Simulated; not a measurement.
# Timings for FeCd3Se4: PBE and r²SCAN

The system is a crystal of composition FeCd3Se4. A run at the r²SCAN level (8 atoms, 9×9×2 k mesh) needed 11 min, on 2 threads of an Arm Neoverse N1.

Cell: 8 atoms, space group P3m1, edges of 4.304, 4.304 and 14.121 Å, angles of 90°, 90° and 120°, 28.32 Å³ per atom. Single points with forces, stress, Bader charges, populations and fields on a grid, computed with an electronic-structure code. Settings: plane waves to 500 eV with PAW; a 9×9×2 k mesh; spin-polarised. Each run used 2 threads of an Arm Neoverse N1.
- PBE: 8.9 min; no gap, pressure −0.6 GPa, largest force 0.214 eV/Å, net moment 4.01 μB
- r²SCAN: 11 min; no gap, pressure −1.8 GPa, largest force 0.250 eV/Å, net moment 4.00 μB

No ratio is drawn from the two times, since the runs differ in settings.

The r²SCAN run was launched with `dft run input.yaml --threads 2 --pin off --max-ram 4096MiB --backend cpu --events-out ev --progress --plain --runs-dir out`.

Times are wall-clock times, each measured once on a shared host, where other jobs can slow it. The times of the program are those of a development build of December 2026. With spin, its times can include a search for a lower state. Results belong to these settings; their convergence is not shown here.
